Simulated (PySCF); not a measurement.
Timings for C8H4Cl2O2: PBE0 and HSE06

C8H4Cl2O2 (SMILES Clc1coc(-c2occc2Cl)c1) has 16 atoms, and is taken here as neutral and with spin multiplicity 1. An NMR calculation at the HSE06/pcSseg-1 level (238 basis functions) took 82 s in PySCF, on 1 thread of an Arm Neoverse V1. Every run below took under five minutes.

Neighbour distances: C–Cl 1.70 to 1.71 Å, C–O 1.34 to 1.35 Å, C–C 1.36 to 1.44 Å, C–H 1.07 Å. NMR calculations, run with PySCF 2.14.0 (with in-house routines). Settings: pcSseg-1 (238 functions); density fitting. Each run used 1 thread of an Arm Neoverse V1.

Method  Mean C shielding (ppm)  Mean H shielding (ppm)  HOMO–LUMO gap (eV)  Wall time  Notes
HSE06   50.8                    24.18                   4.11                82 s       continuum solvent, acetone
PBE0    52.0                    24.46                   4.87                53 s

No ratio is drawn from the two times, since the runs differ in settings.

Each time is the wall time of a single run on a host shared with other jobs, which makes it rough. The results hold for the settings shown, and need not be converged.
